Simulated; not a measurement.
# Timings for LaAgS2: PBE and r²SCAN

The system is a crystal of composition LaAgS2. A run at the r²SCAN level (8 atoms, 6×6×4 k mesh) took 40 s, on 2 threads of an Arm Neoverse V1.

Cell: 8 atoms, space group Pmmn, edges of 4.295, 5.581 and 7.777 Å, angles of 90°, 23.30 Å³ per atom. Single points with forces, stress and bands on a path, computed with an electronic-structure code. Settings: a 6×6×4 k mesh; no spin polarisation. Each one ran with 2 threads of an Arm Neoverse V1.

| Method | Basis | Gap (eV) | Pressure (GPa) | Largest force (eV/Å) | Wall time |
| --- | --- | --- | --- | --- | --- |
| PBE | PAW, 420 eV | 1.45 | 0.2 | 0.039 | 21 s |
| r²SCAN | PAW, 500 eV | 1.95 | 0.0 | 0.002 | 40 s |

No ratio is drawn from the two times, since the runs differ in settings.

Starting cell: 8 atoms, space group Pmmn, edges of 4.257, 5.472 and 7.467 Å, angles of 90°, 21.74 Å³ per atom. Relaxation of cell and atoms, computed with an electronic-structure code. Settings: plane waves to 500 eV with PAW; a 6×4×4 k mesh; no spin polarisation. r²SCAN+rVV10 took 2.2 min on 4 threads of an Arm Neoverse V1. Result: relaxed volume 22.74 Å³/atom, gap 1.94 eV.

The r²SCAN run was launched with `dft run input.yaml --threads 2 --pin off --max-ram 3686MiB --backend cpu --events-out ev --progress --plain --runs-dir out`.

Each time is the wall time of a single run on a host shared with other jobs, which makes it rough. The times of the program are those of a development build of December 2026. Gaps are read on the k mesh, which can miss the band edges. The results hold for the settings shown, and need not be converged.
